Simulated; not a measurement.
# C4H7NOSi at 3 levels of theory: results, times and hardware

C4H7NOSi (SMILES N#CC1OCC1[SiH3]) has 14 atoms, and is taken here as neutral and with spin multiplicity 1. A run at the CCSD(T)/def2-SVP level (137 basis functions) finished in 40 s, on 2 threads of an Arm Neoverse V2. Every run below took under a minute.

Neighbour distances include: Si–C 1.90 Å, C–O 1.43 to 1.44 Å, C–N 1.16 Å, C–C 1.47 to 1.56 Å. Single points, computed with an electronic-structure code. Hardware for each run: 2 threads of an Arm Neoverse V2.
- MP2 (def2-TZVPP, 326 functions; 11 frozen orbitals): 15 s; energy −575.03725 hartree, correlation energy −1.18990 hartree
- CCSD(T) (def2-SVP, 137 functions; 11 frozen orbitals): 40 s; energy −574.47672 hartree, correlation energy −1.05975 hartree

No cost ratio is given, since the runs differ in settings.

Another geometry was used too. Neighbour distances include: Si–C 1.91 Å, C–O 1.43 Å, C–N 1.14 Å, C–C 1.44 to 1.54 Å. Single point, computed with an electronic-structure code. Settings: def2-SVP (137 functions); no search from other starts. r²SCAN-D4 took 3.3 s on 2 threads of an Arm Neoverse V2. Result: energy −575.53199 hartree, HOMO–LUMO gap 5.70 eV.

The CCSD(T)/def2-SVP run was launched with `dft run input.yaml --threads 2 --pin off --max-ram 5220MiB --events-out events.jsonl --progress --plain --runs-dir runs`.

Times are wall-clock times, each measured once on a shared host, where other jobs can slow it. The times of the program are those of a development build of December 2026. Unless noted, its times include a search for a lower state from other starts. Results belong to these settings; their convergence is not shown here.
